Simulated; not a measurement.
What PBE and PBE0 cost for C36H20Se9

C36H20Se9 has 65 atoms, and is taken here with a charge of +1 and with spin multiplicity 2. A run at the PBE0-D4/def2-TZVP level (1668 basis functions) finished in 42 s, on one NVIDIA H100 GPU and 11 threads of an AMD EPYC 7R13 (Zen 3). Every run below took under a minute.

Neighbour distances: C–Se 1.87 to 1.90 Å, C–C 1.38 to 1.44 Å, C–H 1.10 Å. Single points, run with an electronic-structure code. Settings: def2-TZVP (1668 functions); unrestricted; no search from other starts; density fitting. Each one ran with one NVIDIA H100 GPU and 11 threads of an AMD EPYC 7R13 (Zen 3).

Method   Energy (hartree)  Wall time  Notes
LDA      −22954.79983      13 s       started from an earlier run
PBE-D4   −22993.25554      14 s       started from an earlier run
PBE0-D4  −22993.96888      42 s

No ratio to PBE-D4 is drawn for PBE0-D4, since the runs differ in settings.

The PBE0-D4 run was launched with:
    dft run in.yaml --threads 11 --pin off --events-out ev --progress --plain --max-ram 110592MiB --backend cuda --devices 0, --max-vram 75GiB

Each time is the wall time of a single run on a host shared with other jobs, which makes it rough. The program was a development build of December 2026, and later builds may differ in speed. The results hold for the settings shown, and need not be converged.
